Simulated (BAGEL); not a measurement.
CH6GeSi: results and run times by method

CH6GeSi (SMILES [CH3][Ge][SiH3]) has 9 atoms, and is taken here as neutral and with spin multiplicity 1. A run at the B3LYP/6-31G* level (76 basis functions) needed 12 s in BAGEL, on 1 thread of an Arm Neoverse V2.

Neighbour distances: Ge–Si 2.36 Å, Ge–C 2.03 Å, Si–H 1.46 to 1.48 Å, C–H 1.09 Å. Single points, computed with BAGEL 1.2.2. Settings: 6-31G* (76 functions); density fitting with qzvpp-jkfit. Each run used 1 thread of an Arm Neoverse V2.

Method  Energy (hartree)  HOMO–LUMO gap (eV)  Dipole (D)  Wall time
HF      −2405.30226       8.09                1.22        2.0 s
B3LYP   −2407.92884       2.52                1.20        12 s

No ratio is drawn from the two times, because of a very short run.

The B3LYP run was launched with:
    BAGEL_NUM_THREADS=1 BAGEL calc.json > calc.out

Each time is the wall time of a single run on a shared host, where other jobs can slow it. The results hold for the settings shown, and need not be converged.
